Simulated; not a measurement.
C3H5Cl2 at 2 levels of theory: results, times and hardware

C3H5Cl2 (SMILES [CH2]C(Cl)CCl) has 10 atoms, and is taken here as neutral and with spin multiplicity 2. A run at the r²SCAN-D4/def2-SVP level (103 basis functions) finished in 5.4 s, on 2 threads of an Intel Xeon at 2.5 GHz (Skylake/Cascade Lake). Every run below took under ten seconds.

Neighbour distances: C–Cl 1.78 to 1.91 Å, C–C 1.43 to 1.52 Å, C–H 1.07 to 1.09 Å. Single points, run with an electronic-structure code. Settings: unrestricted. Each one ran with 2 threads of an Intel Xeon at 2.5 GHz (Skylake/Cascade Lake).

Method     Basis                     Energy (hartree)  Wall time  Notes
r²SCAN-D4  def2-SVP (103 functions)  −1037.16216       5.4 s      no search from other starts
HF         STO-3G (38 functions)     −1024.23217       0.71 s

No ratio is drawn from the two times, since the runs differ in settings.

The r²SCAN-D4/def2-SVP run was launched with:
    dft run input.yaml --threads 2 --pin off --max-ram 4350MiB --events-out events.jsonl --progress --plain --runs-dir runs

Each time is the wall time of a single run on a shared host, where other jobs can slow it. The program was a development build of December 2026, and later builds may differ in speed. Unless noted, its times include a search for a lower state from other starts. The results hold for the settings shown, and need not be converged.
